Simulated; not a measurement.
# What r²SCAN and CCSD(T) cost for C3H11NSi

C3H11NSi (SMILES CCC(N)[SiH3]) has 16 atoms, and is taken here as neutral and with spin multiplicity 1. A run at the CCSD(T)/def2-SVP level (129 basis functions) took 9.3 s, on 2 threads of an Intel Xeon 6975P-C (Granite Rapids).

Neighbour distances include: Si–C 1.91 Å, C–N 1.47 Å, C–C 1.53 to 1.54 Å, Si–H 1.49 Å. Single points, run with an electronic-structure code. Each run used 2 threads of an Intel Xeon 6975P-C (Granite Rapids).
- MP2 (def2-TZVPP, 320 functions; 9 frozen orbitals): 7.8 s; energy −464.33173 hartree, correlation energy −0.87861 hartree
- CCSD(T) (def2-SVP, 129 functions; 9 frozen orbitals): 9.3 s; energy −463.96656 hartree, correlation energy −0.80923 hartree

No ratio is drawn from the two times, since the runs differ in settings.

Another geometry was used too. Neighbour distances include: Si–C 1.91 Å, C–N 1.46 Å, C–C 1.52 to 1.53 Å, Si–H 1.46 to 1.47 Å. Single point, computed with an electronic-structure code. Settings: def2-SVP (129 functions); no search from other starts. r²SCAN-D4 took 1.6 s on 2 threads of an Intel Xeon 6975P-C (Granite Rapids). Result: energy −464.81054 hartree, HOMO–LUMO gap 6.16 eV.

The CCSD(T)/def2-SVP run was launched with `dft run input.yaml --threads 2 --pin off --max-ram 5220MiB --events-out events.jsonl --progress --plain --runs-dir runs`.

Each time is the wall time of a single run on a shared host, where other jobs can slow it. The times of the program are those of a development build of December 2026. Unless noted, its times include a search for a lower state from other starts. Results belong to these settings; their convergence is not shown here.
